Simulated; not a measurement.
# How long does PBE0 take for C2H9BS?

C2H9BS has 13 atoms, and is taken here as neutral and with spin multiplicity 1. A geometry optimisation at the PBE0-D4/def2-SVP level (105 basis functions) took 30 s, on 2 threads of an Intel Xeon 6975P-C (Granite Rapids). Every run below took under a minute.

Neighbour distances at the start: B–C 1.56 to 1.57 Å, S–H 1.35 to 1.36 Å, C–H 1.10 to 1.11 Å, B–H 1.18 Å. No bond of normal length joins C2H7B and H2S, which come within 1.92 Å. Geometry optimisation, computed with an electronic-structure code. Settings: def2-SVP (105 functions). PBE0-D4 took 30 s on 2 threads of an Intel Xeon 6975P-C (Granite Rapids). Result: energy −504.19126 hartree, dipole 3.19 D.

Neighbour distances at the start: B–C 1.58 Å, S–H 1.32 to 1.36 Å, C–H 1.09 to 1.10 Å, B–H 1.19 Å. No bond of normal length joins C2H7B and H2S, which come within 1.87 Å. Geometry optimisation, computed with an electronic-structure code. Settings: 6-31G* (82 functions). HF took 31 s on 1 thread of an Arm Neoverse V1. Result: energy −503.16076 hartree, dipole 1.19 D.

The PBE0-D4/def2-SVP run was launched with `dft run input.yaml --threads 2 --pin off --max-ram 3072MiB --backend cpu --events-out ev --progress --plain --runs-dir out`.

Times are wall-clock times, each measured once on a host shared with other jobs, which makes it rough. The program was a development build of December 2026, and later builds may differ in speed. Unless noted, its times include a search for a lower state from other starts. Results belong to these settings; their convergence is not shown here.
